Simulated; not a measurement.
# The cost of calculations on CH9AlGaNO

CH9AlGaNO (SMILES C[NH2+][GaH2-][O][AlH2]) has 14 atoms, and is taken here as neutral and with spin multiplicity 1. A run at the r²SCAN-D4/def2-SVP level (137 basis functions) took 4.8 s, on 2 threads of an Intel Xeon at 2.5 GHz (Skylake/Cascade Lake). Every run below took under ten seconds.

Neighbour distances include: Ga–O 1.80 Å, Ga–N 2.16 Å, Al–O 1.66 Å, C–N 1.46 Å. Single points, run with an electronic-structure code. Each run used 2 threads of an Intel Xeon at 2.5 GHz (Skylake/Cascade Lake).
- r²SCAN-D4 (def2-SVP, 137 functions; no search from other starts): 4.8 s; energy −2340.26908 hartree
- HF (STO-3G, 51 functions): 0.97 s; energy −2310.17783 hartree

No ratio is drawn from the two times, since the runs differ in settings.

The r²SCAN-D4/def2-SVP run was launched with `dft run input.yaml --threads 2 --pin off --max-ram 4350MiB --events-out events.jsonl --progress --plain --runs-dir runs`.

Times are wall-clock times, each measured once on a host shared with other jobs, which makes it rough. The program was a development build of December 2026, and later builds may differ in speed. Unless noted, its times include a search for a lower state from other starts. Results belong to these settings; their convergence is not shown here.
